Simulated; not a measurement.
# LiZn16O16 at 4 levels of theory: results, times and hardware

The system is a supercell of composition LiZn16O16 with a charge of +1 per cell. A run at the HSE06 level (33 atoms, 1×1×1 shifted k mesh) finished in 63 s, on 8 threads of an Intel Xeon at 2.5 GHz (Skylake/Cascade Lake). Every run below took under five minutes.

Cell: 33 atoms, edges of 6.560, 6.560 and 10.588 Å, angles of 90°, 90° and 120°, 11.96 Å³ per atom. Single points with forces, computed with an electronic-structure code. Settings: no spin polarisation. Each one ran with 8 threads of an Intel Xeon at 2.5 GHz (Skylake/Cascade Lake).

| Method | Basis | k mesh | Gap (eV) | Largest force (eV/Å) | Wall time |
| --- | --- | --- | --- | --- | --- |
| LDA | PAW (an earlier set), 420 eV | 1×1×1 shifted | 3.20 | 0.119 | 6.1 s |
| PBE | PAW (an earlier set), 420 eV | 2×2×2 shifted | 2.01 | 0.148 | 21 s |
| r²SCAN | PAW (an earlier set), 500 eV | 1×1×1 shifted | 3.70 | 0.072 | 11 s |
| HSE06 | PAW (an earlier set), 420 eV | 1×1×1 shifted | 5.10 | 0.124 | 63 s |

With matching settings and hardware, HSE06 took about 10 times as long as LDA. No ratio to LDA is drawn for r²SCAN, since the runs differ in settings. From LDA to HSE06 the gap goes from 3.20 to 5.10 eV. At one k point in this cell, the results of HSE06 may be off.

The HSE06 run was launched with `dft run input.yaml --threads 8 --pin off --max-ram 19783MiB --backend cpu --events-out ev --progress --plain --runs-dir out`.

Each time is the wall time of a single run on a shared host, where other jobs can slow it. The program was a development build of December 2026, and later builds may differ in speed. Gaps lie between the cell's highest filled and lowest empty level on the k mesh. The 1×1×1 mesh is coarse, and a denser one would cost more. The results hold for the settings shown, and need not be converged.
